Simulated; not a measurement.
# What PBE and HSE06 cost for ZnSnAs2

The system is a crystal of composition ZnSnAs2. A run at the HSE06 level (8 atoms, 4×2×4 k mesh) needed 83 s, on one NVIDIA H100 GPU and 2 threads of an AMD EPYC 7R13 (Zen 3). Every run below took under five minutes.

Cell: 8 atoms, space group Pmn2_1, edges of 4.175, 8.322 and 5.859 Å, angles of 90°, 25.45 Å³ per atom. Single points with forces, stress and bands on a path, computed with an electronic-structure code. Settings: no spin polarisation.
- PBE (plane waves to 420 eV with PAW; 6×4×4 mesh): 46 s on 2 threads of an AMD EPYC 7R13 (Zen 3); no gap, pressure 2.2 GPa, largest force 0.129 eV/Å
- r²SCAN (plane waves to 500 eV with PAW; 6×4×4 mesh; also fields on a grid): 41 s on 2 threads of an AMD EPYC 7R13 (Zen 3); no gap, pressure 0.0 GPa, largest force 0.002 eV/Å
- HSE06 (plane waves to 420 eV with PAW; 4×2×4 mesh): 83 s on one NVIDIA H100 GPU and 2 threads of an AMD EPYC 7R13 (Zen 3); gap 0.26 eV, pressure 0.5 GPa, largest force 0.235 eV/Å

No ratio to PBE is drawn for r²SCAN or HSE06, since the runs differ in hardware or settings.

Starting cell: 8 atoms, space group Pmn2_1, edges of 4.230, 8.422 and 5.931 Å, angles of 90°, 26.41 Å³ per atom. Relaxation of cell and atoms, computed with an electronic-structure code. Settings: plane waves to 500 eV with PAW; a 6×4×4 k mesh; no spin polarisation. r²SCAN took 2.5 min on 2 threads of an AMD EPYC 7R13 (Zen 3). Result: relaxed volume 25.45 Å³/atom, no gap.

The r²SCAN (relaxation) run was launched with `dft run input.yaml --threads 2 --pin off --max-ram 29491MiB --backend cpu --events-out ev --progress --plain --runs-dir out`.

Times are wall-clock times, each measured once on a shared host, where other jobs can slow it. Other jobs may have used the GPU too. The times of the program are those of a development build of December 2026. Gaps are read on the k mesh, which can miss the band edges. The results hold for the settings shown, and need not be converged.
